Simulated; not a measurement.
# How long does CCSD(T) take for Si2H5O3F?

Si2H5O3F (SMILES O[SiH](O)[SiH](O)F) has 11 atoms, and is taken here as neutral and with spin multiplicity 1. A run at the CCSD(T)/def2-TZVPP level (278 basis functions) finished in 5.3 min, on 4 threads of an Arm Neoverse V2. Every run below took under ten minutes.

Neighbour distances include: Si–Si 2.35 Å, Si–F 1.60 Å, Si–O 1.64 to 1.66 Å, Si–H 1.48 Å. Single points, computed with an electronic-structure code. Hardware for each run: 4 threads of an Arm Neoverse V2.

| Method | Basis | Energy (hartree) | Correlation energy (hartree) | HOMO–LUMO gap (eV) | Dipole (D) | Wall time | Notes |
| --- | --- | --- | --- | --- | --- | --- | --- |
| BLYP-D4 | def2-TZVPP (278 functions) | −907.86554 | – | 5.24 | – | 2.4 s |  |
| revPBE-D4 | def2-TZVPP (278 functions) | −907.67965 | – | 5.28 | – | 2.2 s |  |
| B97M-V | def2-TZVPP (278 functions) | −907.64188 | – | 5.70 | – | 11 s |  |
| r²SCAN-D4 | def2-TZVPP (278 functions) | −907.69923 | – | 5.86 | 2.84 | 5.0 s | also forces |
| CAM-B3LYP-D4 | def2-TZVPP (278 functions) | −907.83291 | – | 9.68 | – | 4.1 s |  |
| HSE06-D4 | def2-TZVPP (278 functions) | −907.29602 | – | 6.59 | – | 4.0 s |  |
| PBE0-D4 | def2-TZVPP (278 functions) | −907.32359 | – | 7.36 | – | 3.6 s |  |
| PBE-QIDH | def2-TZVPP (278 functions) | −907.11196 | – | – | – | 6.5 s | 14 frozen orbitals |
| MP2 | def2-QZVPP (518 functions) | −906.55033 | −1.30996 | – | – | 25 s | 14 frozen orbitals |
| RPA@PBE | def2-TZVPP (278 functions) | −907.00767 | −1.88567 | – | – | 6.5 s | 14 frozen orbitals |
| CCSD(T) | def2-TZVPP (278 functions) | −906.48039 | −1.27473 | – | – | 5.3 min | 14 frozen orbitals |

On like hardware and at like settings, PBE-QIDH/def2-TZVPP took about 2.7 times as long as BLYP-D4/def2-TZVPP, RPA@PBE/def2-TZVPP about 2.7 times and CCSD(T)/def2-TZVPP about 130 times. No ratio to BLYP-D4/def2-TZVPP is drawn for r²SCAN-D4/def2-TZVPP or MP2/def2-QZVPP, since the runs differ in settings.

The CCSD(T)/def2-TZVPP run was launched with `dft run in.yaml --threads 4 --pin off --events-out ev --progress --plain --max-ram 10444MiB`.

Each time is the wall time of a single run on a shared host, where other jobs can slow it. The times of the program are those of a development build of December 2026. Unless noted, its times include a search for a lower state from other starts. Results belong to these settings; their convergence is not shown here.
